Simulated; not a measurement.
# What PBE and CCSD(T) cost for CH2GaS

CH2GaS has 5 atoms, and is taken here with a charge of +1 and with spin multiplicity 1. A run at the CCSD(T)/def2-TZVPP level (149 basis functions) took 25 s, on 2 threads of an Arm Neoverse V2. Every run below took under a minute.

Neighbour distances include: Ga–S 2.39 Å, Ga–C 1.89 Å, C–S 1.63 Å, Ga–H 1.52 Å. Single points, computed with an electronic-structure code. Settings: def2-TZVPP (149 functions). Each run used 2 threads of an Arm Neoverse V2.

| Method | Energy (hartree) | Correlation energy (hartree) | HOMO–LUMO gap (eV) | Wall time | Notes |
| --- | --- | --- | --- | --- | --- |
| PBE-D4 | −2361.54858 | – | – | 1.8 s |  |
| r²SCAN-D4 | −2361.99303 | – | – | 4.0 s |  |
| B3LYP-D4 | −2362.12804 | – | – | 2.6 s |  |
| PBE0-D4 | −2361.61731 | – | 4.14 | 2.6 s |  |
| ωB97M-V | −2361.91399 | – | – | 7.5 s |  |
| CCSD(T) | −2360.11002 | −0.57447 | – | 25 s | 15 frozen orbitals |

At the same numerical settings on the same kind of machine, r²SCAN-D4 took about 2.3 times as long as PBE-D4, ωB97M-V about 4.3 times and CCSD(T) about 14 times.

The CCSD(T) run was launched with `dft run in.yaml --threads 2 --pin off --events-out ev --progress --plain --max-ram 4352MiB`.

Each time is the wall time of a single run on a shared host, where other jobs can slow it. The times of the program are those of a development build of December 2026. Unless noted, its times include a search for a lower state from other starts. Results belong to these settings; their convergence is not shown here.
